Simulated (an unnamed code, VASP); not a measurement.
# CsLi2Br3: PBEsol and r²SCAN

The system is a crystal of composition CsLi2Br3. A relaxation of cell and atoms at the r²SCAN+rVV10 level (6 atoms, 6×6×6 k mesh) finished in 65 min in VASP, with 1 MPI rank on an AMD EPYC (Zen 5).

Starting cell: 6 atoms, space group P6/mmm, edges of 7.130, 7.130 and 3.652 Å, angles of 90°, 90° and 120°, 26.79 Å³ per atom. Relaxation of cell and atoms, computed with VASP 6.6.1. Settings: plane waves to 830 eV with PAW (Br, Cs_sv, Li_sv); a 6×6×6 k mesh; no spin polarisation. r²SCAN+rVV10 took 65 min with 1 MPI rank on an AMD EPYC (Zen 5). Result: relaxed volume 27.07 Å³/atom, gap 3.95 eV.

The time of r²SCAN+rVV10 includes a first relaxation with PBE, which took 9.7 min.

Starting cell: 6 atoms, space group P6/mmm, edges of 7.142, 7.142 and 3.941 Å, angles of 90°, 90° and 120°, 29.01 Å³ per atom. Relaxation of cell and atoms, run with the unnamed code. Settings: plane waves to 420 eV with PAW; a 6×6×6 k mesh; no spin polarisation; PBEsol. Result: relaxed volume 26.79 Å³/atom, gap 3.18 eV.

Each step of the r²SCAN+rVV10 run was launched with `mpirun -np 1 vasp_std > vasp.out`.

Each time is the wall time of a single run on a shared host, where other jobs can slow it. Gaps are read on the k mesh, which can miss the band edges. Results belong to these settings; their convergence is not shown here.
